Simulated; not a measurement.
# The cost of calculations on Cu2Te3

Cu2Te3 has 5 atoms, and is taken here with a charge of −1 and with spin multiplicity 2. A run at the MP2/def2-TZVPD level (273 basis functions) needed 38 s, on 4 threads of an Intel Xeon Platinum 8488C (Sapphire Rapids), building on an earlier run. Every run below took under a minute.

Neighbour distances: Te–Te 2.79 Å, Cu–Te 2.48 to 2.55 Å, Cu–Cu 2.51 Å. Single points, run with an electronic-structure code. Settings: unrestricted; no search from other starts. Each run used 4 threads of an Intel Xeon Platinum 8488C (Sapphire Rapids).

| Method | Basis | Energy (hartree) | Correlation energy (hartree) | Wall time | Notes |
| --- | --- | --- | --- | --- | --- |
| PBE-D4 | def2-TZVPD (273 functions) | −4084.94096 | – | 13 s | core potential; started from an earlier run; also forces |
| revPBE-D4 | def2-TZVPD (273 functions) | −4085.37973 | – | 12 s | core potential; started from an earlier run |
| r²SCAN-D4 | def2-TZVPD (273 functions) | −4085.71938 | – | 27 s | core potential; started from an earlier run |
| HF | STO-3G (117 functions) | −22882.60772 | – | 54 s |  |
| PBE0-D4 | def2-TZVPD (273 functions) | −4084.96506 | – | 25 s | core potential; started from an earlier run |
| MP2 | def2-TZVPD (273 functions) | −4081.37968 | −2.27887 | 38 s | 30 frozen orbitals; core potential; started from an earlier run |

No ratio to PBE-D4/def2-TZVPD is drawn for r²SCAN-D4/def2-TZVPD, PBE0-D4/def2-TZVPD or MP2/def2-TZVPD, since the runs differ in settings. The highest filled level lies above zero in at least one run, where the extra charge is then held only by the finite basis. ⟨S²⟩ of the unrestricted determinant reaches 3.54, against 0.75 for a pure spin state.

The MP2/def2-TZVPD run was launched with `dft run in.yaml --threads 4 --pin off --events-out ev --progress --plain --max-ram 4787MiB`.

Each time is the wall time of a single run on a host shared with other jobs, which makes it rough. The times of the program are those of a development build of December 2026. Results belong to these settings; their convergence is not shown here.
